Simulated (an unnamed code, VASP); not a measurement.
# How long does r²SCAN take for TiMo19?

The system is a slab of composition TiMo19. A relaxation of the atoms at the r²SCAN+rVV10 level (20 atoms, 8×8×1 k mesh) needed 4.8 min in the unnamed code, on 4 threads of an Intel Xeon 6975P-C (Granite Rapids).

Starting cell: 20 atoms, edges of 5.445, 5.445 and 20.891 Å, angles of 90°, 90° and 109.5°. Relaxation of the atoms, run with the unnamed code. Further output: fields on a grid. Settings: plane waves to 500 eV with PAW (an earlier set); an 8×8×1 k mesh; no spin polarisation. r²SCAN+rVV10 took 4.8 min on 4 threads of an Intel Xeon 6975P-C (Granite Rapids). Result: no gap.

Another structure of this composition: 20 atoms, edges of 5.420, 5.420 and 20.851 Å, angles of 90°, 90° and 109.5°. Single point with forces, stress and fields on a grid, computed with VASP 6.6.1. Settings: plane waves to 400 eV with PAW (Mo_sv, Ti_sv); an 8×8×1 k mesh; no spin polarisation; PBEsol. Result: no gap, largest force 0.031 eV/Å.

The r²SCAN+rVV10 run was launched with `dft run input.yaml --threads 4 --pin off --max-ram 10240MiB --backend cpu --events-out ev --progress --plain --runs-dir out`.

Times are wall-clock times, each measured once on a shared host, where other jobs can slow it. The unnamed code was a development build of December 2026, and later builds may differ in speed. Results belong to these settings; their convergence is not shown here.
